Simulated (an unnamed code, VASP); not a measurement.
# PbGeTe2 at 5 levels of theory: results, times and hardware

The system is a crystal of composition PbGeTe2. A run at the G₀W₀@PBE level (4 atoms, 4×4×2 k mesh) needed 47 s in the unnamed code, on one NVIDIA H100 GPU and 2 threads of an AMD EPYC 7R13 (Zen 3).

Cell: 4 atoms, space group Pm, edges of 4.657, 4.381 and 6.462 Å, angles of 90°, 92.9° and 90°, 32.92 Å³ per atom. Single points, computed with the unnamed code. Settings: no spin polarisation.

| Method | Basis | k mesh | Gap (eV) | Pressure (GPa) | Largest force (eV/Å) | Wall time | Hardware | Notes |
| --- | --- | --- | --- | --- | --- | --- | --- | --- |
| PBE | PAW, 420 eV | 6×6×4 | 0.63 | 0.7 | 0.181 | 17 s | 2 threads, AMD EPYC 7R13 (Zen 3) | also forces, stress and bands on a path |
| r²SCAN | PAW, 500 eV | 6×6×4 | 0.87 | 0.0 | 0.003 | 20 s | 2 threads, AMD EPYC 7R13 (Zen 3) | also forces, stress and bands on a path |
| HSE06 | PAW, 420 eV | 4×4×4 | 1.02 | −0.4 | 0.059 | 71 s | 1 × NVIDIA H100 + 2 threads, AMD EPYC 7R13 (Zen 3) | also forces, stress, bands on a path and fields on a grid |
| PBE0 | PAW, 420 eV | 4×4×4 | 1.60 | −0.4 | 0.064 | 1.9 min | 1 × NVIDIA H100 + 2 threads, AMD EPYC 7R13 (Zen 3) | also forces, stress and bands on a path |
| G₀W₀@PBE | PAW, 420 eV | 4×4×2 | 0.84 | – | – | 47 s | 1 × NVIDIA H100 + 2 threads, AMD EPYC 7R13 (Zen 3) | 393 empty bands; screening to 120 eV; contour deformation |

No ratio to PBE is drawn for the higher levels, since the runs differ in hardware or settings. The 0.84 eV of G₀W₀@PBE is a quasiparticle gap; its starting point has 0.64 eV.

The cell is the same as above. Single points, run with VASP 6.6.1. Settings: no spin polarisation.

| Method | Basis | k mesh | Gap (eV) | Pressure (GPa) | Largest force (eV/Å) | Hardware | Notes |
| --- | --- | --- | --- | --- | --- | --- | --- |
| PBE | PAW (Ge_d, Pb_d, Te), 500 eV | 4×4×2 | 0.64 | 1.0 | 0.196 | 1 MPI rank, AMD EPYC (Zen 5) | also forces and stress |
| r²SCAN | PAW (Ge_d, Pb_d, Te), 550 eV | 6×6×4 | 0.87 | 0.0 | 0.014 | 1 MPI rank, AMD EPYC (Zen 5) | also forces and stress |
| HSE06 | PAW (Ge_d, Pb_d, Te), 410 eV | 4×4×4 | 0.98 | −0.6 | 0.066 | 1 MPI rank, Intel Xeon | also forces and stress |
| G₀W₀@PBE | PAW (Ge_d_GW, Pb_d_GW, Te_GW), 500 eV | 4×4×2 | 0.72 | – | – | 1 MPI rank, AMD EPYC (Zen 5) | 414 bands; screening to 120 eV; PRECFOCK = Fast |

The 0.72 eV of G₀W₀@PBE is a quasiparticle gap; its starting point has 0.64 eV.

Starting cell: 4 atoms, space group Pm, edges of 4.652, 4.416 and 6.490 Å, angles of 90°, 92.4° and 90°, 33.30 Å³ per atom. Relaxation of cell and atoms, computed with the unnamed code. Settings: plane waves to 500 eV with PAW; a 6×6×4 k mesh; no spin polarisation. r²SCAN took 2.7 min on 4 threads of an Intel Xeon at 2.5 GHz (Skylake/Cascade Lake). Result: relaxed volume 32.92 Å³/atom, gap 0.87 eV.

The r²SCAN (unnamed code, relaxation) run was launched with `dft run input.yaml --threads 4 --pin off --max-ram 6451MiB --backend cpu --events-out ev --progress --plain --runs-dir out`.

Times are wall-clock times, each measured once on a host shared with other jobs, which makes it rough. Other jobs may have used the GPU too. The unnamed code was a development build of December 2026, and later builds may differ in speed. Gaps are read on the k mesh, which can miss the band edges. The results hold for the settings shown, and need not be converged.
